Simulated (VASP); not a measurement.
# What PBE and r²SCAN cost for C16NH7

The system is a slab of composition C16NH7. A run at the r²SCAN-D3(BJ) level (24 atoms, 3×3×1 k mesh) finished in 30 min in VASP, with 1 MPI rank on an AMD EPYC (Zen 5).

Cell: 24 atoms, edges of 5.049, 5.049 and 16.676 Å, angles of 90°, 90° and 60°. Single point with forces and stress, run with VASP 6.6.1. Settings: plane waves to 520 eV with PAW (C, H, N); a 3×3×1 k mesh; no spin polarisation. PBE took 3.4 min with 1 MPI rank on a virtual AMD Turin. Result: no gap, largest force 1.643 eV/Å.

The forces show that the atoms are well away from equilibrium. A busy host probably lengthened the run of PBE.

Another structure of this composition: 24 atoms, edges of 5.049, 5.049 and 17.776 Å, angles of 90°, 90° and 60°. Single point with forces, stress and populations, computed with VASP 6.6.1. Settings: plane waves to 580 eV with PAW (C, H, N); a 3×3×1 k mesh; spin-polarised. r²SCAN-D3(BJ) took 30 min with 1 MPI rank on an AMD EPYC (Zen 5). Result: gap 1.65 eV, largest force 1.005 eV/Å, net moment 2.00 μB.

The forces show that the atoms are well away from equilibrium. The time of r²SCAN-D3(BJ) includes a first step with PBE, which took 9.2 min.

Each step of the r²SCAN-D3(BJ) run was launched with `mpirun -np 1 vasp_std > vasp.out`.

Times are wall-clock times, each measured once on a host shared with other jobs, which makes it rough. Gaps lie between the cell's highest filled and lowest empty level on the k mesh. The 3×3×1 mesh is coarse, and a denser one would cost more. The results hold for the settings shown, and need not be converged.
